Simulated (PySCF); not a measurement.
# C8H18Si: results and run times by method

C8H18Si (SMILES C=C[Si](CC)(CC)CC) has 27 atoms, and is taken here as neutral and with spin multiplicity 1. An NMR calculation at the PBE0/pcSseg-1 level (250 basis functions) needed 3.8 min in PySCF, on 1 thread of an Intel Xeon at 2.5 GHz. Every run below took under five minutes.

Neighbour distances: Si–C 1.88 to 1.89 Å, C–C 1.34 to 1.53 Å, C–H 1.10 Å. NMR calculations, run with PySCF 2.14.0 (with in-house routines). Settings: pcSseg-1 (250 functions); density fitting. Hardware for each run: 1 thread of an Intel Xeon at 2.5 GHz.

| Method | Mean C shielding (ppm) | Mean H shielding (ppm) | HOMO–LUMO gap (eV) | Wall time | Notes |
| --- | --- | --- | --- | --- | --- |
| KT2 | 144.2 | 29.46 | 5.15 | 4.2 min |  |
| PBE0 | 143.5 | 29.58 | 7.28 | 3.8 min | also field gradients and fields on a grid |

No ratio is drawn from the two times, since the runs differ in settings.

Each time is the wall time of a single run on a host shared with other jobs, which makes it rough. Results belong to these settings; their convergence is not shown here.
